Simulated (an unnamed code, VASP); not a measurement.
# Cd2SbAs3: PBEsol and r²SCAN

The system is a periodic cell of composition Cd2SbAs3. A relaxation of cell and atoms at the r²SCAN+rVV10 level (6 atoms, 4×4×6 k mesh) finished in 94 s in the unnamed code, on 2 threads of an Arm Neoverse V2.

Starting cell: 6 atoms, edges of 6.715, 6.715 and 4.360 Å, angles of 90.1°, 90.1° and 49.1°, 24.77 Å³ per atom. Relaxation of cell and atoms, run with the unnamed code. Settings: plane waves to 500 eV with PAW; a 4×4×6 k mesh; no spin polarisation. r²SCAN+rVV10 took 94 s on 2 threads of an Arm Neoverse V2. Result: relaxed volume 24.94 Å³/atom, no gap.

The cell is the same as at the start above. Single point with forces and stress, run with VASP 6.6.1. Settings: plane waves to 500 eV with PAW (As, Cd, Sb); a 4×4×6 k mesh; no spin polarisation; PBEsol. Result: no gap, pressure 0.3 GPa, largest force 0.013 eV/Å.

The r²SCAN+rVV10 run was launched with `dft run input.yaml --threads 2 --pin off --max-ram 2211MiB --backend cpu --events-out ev --progress --plain --runs-dir out`.

Times are wall-clock times, each measured once on a shared host, where other jobs can slow it. The times of the unnamed code are those of a development build of December 2026. The results hold for the settings shown, and need not be converged.
